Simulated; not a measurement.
# Timings for CH4BFN2: BLYP, CCSD(T) and more

CH4BFN2 (SMILES BNC(=N)F) has 9 atoms, and is taken here as neutral and with spin multiplicity 1. A run at the CCSD(T)/def2-TZVPP level (211 basis functions) finished in 2.1 min, on 2 threads of an Arm Neoverse V1. Every run below took under five minutes.

Neighbour distances include: C–F 1.35 Å, C–N 1.24 to 1.38 Å, B–N 1.41 Å, N–H 1.01 Å. Single points, computed with an electronic-structure code. Hardware for each run: 2 threads of an Arm Neoverse V1.

| Method | Basis | Energy (hartree) | Correlation energy (hartree) | HOMO–LUMO gap (eV) | Dipole (D) | Wall time | Notes |
| --- | --- | --- | --- | --- | --- | --- | --- |
| BLYP-D4 | def2-TZVPP (211 functions) | −274.79465 | – | 4.95 | – | 2.6 s |  |
| revPBE-D4 | def2-TZVPP (211 functions) | −274.78003 | – | 4.99 | – | 2.4 s |  |
| B97M-V | def2-TZVPP (211 functions) | −274.80274 | – | 5.50 | – | 11 s |  |
| r²SCAN-D4 | def2-TZVPP (211 functions) | −274.70632 | – | 5.51 | 1.86 | 5.5 s | also forces |
| BHLYP-D4 | def2-TZVPP (211 functions) | −274.71695 | – | 9.37 | – | 3.1 s |  |
| HSE06-D4 | def2-TZVPP (211 functions) | −274.53235 | – | 6.42 | – | 3.7 s |  |
| PBE0-D4 | def2-TZVPP (211 functions) | −274.54614 | – | 7.21 | – | 3.3 s |  |
| B2PLYP | def2-TZVPP (211 functions) | −274.65043 | – | – | – | 6.0 s | 5 frozen orbitals |
| MP2 | def2-QZVPP (405 functions) | −274.35146 | −0.97834 | – | – | 23 s | 5 frozen orbitals |
| RPA@PBE | def2-TZVPP (211 functions) | −274.74037 | −1.43623 | – | – | 6.5 s | 5 frozen orbitals |
| CCSD(T) | def2-TZVPP (211 functions) | −274.33030 | −0.96950 | – | – | 2.1 min | 5 frozen orbitals |

With matching settings and hardware, B2PLYP/def2-TZVPP took about 2.3 times as long as BLYP-D4/def2-TZVPP, RPA@PBE/def2-TZVPP about 2.5 times and CCSD(T)/def2-TZVPP about 47 times. No ratio to BLYP-D4/def2-TZVPP is drawn for r²SCAN-D4/def2-TZVPP or MP2/def2-QZVPP, since the runs differ in settings.

The CCSD(T)/def2-TZVPP run was launched with `dft run in.yaml --threads 2 --pin off --events-out ev --progress --plain --max-ram 4352MiB`.

Each time is the wall time of a single run on a host shared with other jobs, which makes it rough. The times of the program are those of a development build of December 2026. Unless noted, its times include a search for a lower state from other starts. The results hold for the settings shown, and need not be converged.
